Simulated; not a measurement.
# Timings for AlP: PBE and r²SCAN

The system is a crystal of composition AlP. A relaxation of the atoms and part of the cell at the r²SCAN level (2 atoms, 7×5×13 k mesh) finished in 41 s, on 2 threads of an Intel Xeon Platinum 8259CL (Cascade Lake). Every run below took under a minute.

Starting cell: 2 atoms, space group R3m, edges of 4.169 Å, angles of 47.3°, 17.90 Å³ per atom. Relaxation of cell and atoms, run with an electronic-structure code. Settings: plane waves to 420 eV with PAW; a 7×7×7 k mesh; no spin polarisation. PBE took 6.7 s on 1 thread of an AMD EPYC 9B14 (Zen 4). Result: relaxed volume 20.82 Å³/atom, gap 1.71 eV.

Starting cell: 2 atoms, edges of 3.850, 5.444 and 3.863 Å, angles of 45.2°, 60.1° and 90°, 20.45 Å³ per atom. Relaxation of the atoms and part of the cell, run with an electronic-structure code. Settings: plane waves to 500 eV with PAW; a 7×5×13 k mesh; no spin polarisation. r²SCAN took 41 s on 2 threads of an Intel Xeon Platinum 8259CL (Cascade Lake). Result: relaxed volume 20.38 Å³/atom, gap 2.01 eV.

The r²SCAN run was launched with `dft run input.yaml --threads 2 --pin off --max-ram 5120MiB --backend cpu --events-out ev --progress --plain --runs-dir out`.

Each time is the wall time of a single run on a shared host, where other jobs can slow it. The program was a development build of December 2026, and later builds may differ in speed. Gaps are read on the k mesh, which can miss the band edges. The results hold for the settings shown, and need not be converged.
